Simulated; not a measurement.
How long does PBE0 take for C2H2S?

C2H2S (SMILES C=C=S) has 5 atoms, and is taken here as neutral and with spin multiplicity 3, which need not be its ground state. A run at the PBE0/def2-TZVPD level (138 basis functions) needed 14 s, on 1 thread of an AMD EPYC (Zen 3). Every run below took under a minute.

Neighbour distances: C–S 1.56 Å, C–C 1.31 Å, C–H 1.09 Å. Single point, computed with an electronic-structure code. Settings: def2-TZVPD (138 functions); unrestricted. PBE0 took 14 s on 1 thread of an AMD EPYC (Zen 3). Result: energy −475.28091 hartree.

Another geometry was used too. Neighbour distances: C–S 1.56 Å, C–C 1.29 Å, C–H 1.08 Å. Single point, run with an electronic-structure code. Settings: def2-SVP (56 functions); unrestricted; no search from other starts. r²SCAN-D4 took 4.5 s on 1 thread of an AMD EPYC (Zen 3). Result: energy −475.21656 hartree.

The PBE0/def2-TZVPD run was launched with:
    dft run input.yaml --threads 1 --pin off --max-ram 2610MiB --events-out events.jsonl --progress --plain --runs-dir runs

Each time is the wall time of a single run on a host shared with other jobs, which makes it rough. The program was a development build of December 2026, and later builds may differ in speed. Unless noted, its times include a search for a lower state from other starts. Results belong to these settings; their convergence is not shown here.
